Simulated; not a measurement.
C8H18F2Sn: results and run times by method

C8H18F2Sn has 29 atoms, and is taken here with a charge of +1 and with spin multiplicity 2. A run at the B3LYP/def2-TZVPP level (612 basis functions) finished in 4.9 s, on one NVIDIA H100 GPU and 11 threads of an AMD EPYC 7R13 (Zen 3).

Neighbour distances: Sn–F 1.88 to 2.04 Å, Sn–C 2.16 Å, C–C 1.50 to 1.58 Å, C–H 1.04 to 1.18 Å. The geometry need not be a minimum. Single point, computed with an electronic-structure code. Settings: def2-TZVPD (594 functions); unrestricted; core potential. revPBE0 took 15 s on one NVIDIA H100 GPU and 11 threads of an AMD EPYC 7R13 (Zen 3). Result: energy −729.41083 hartree.

Another geometry was used too. Neighbour distances: Sn–F 1.90 to 2.03 Å, Sn–C 1.99 to 2.10 Å, C–C 1.43 to 1.67 Å, C–H 0.97 to 1.20 Å. The geometry need not be a minimum. Single point, computed with an electronic-structure code. Settings: def2-TZVPP (612 functions); unrestricted; core potential. B3LYP took 4.9 s on one NVIDIA H100 GPU and 11 threads of an AMD EPYC 7R13 (Zen 3). Result: energy −729.61797 hartree.

The B3LYP/def2-TZVPP run was launched with:
    dft run in.yaml --threads 11 --pin off --events-out ev --progress --plain --max-ram 174080MiB --backend cuda --devices 0, --max-vram 75GiB

Each time is the wall time of a single run on a shared host, where other jobs can slow it. The times of the program are those of a development build of December 2026. Unless noted, its times include a search for a lower state from other starts. Results belong to these settings; their convergence is not shown here.
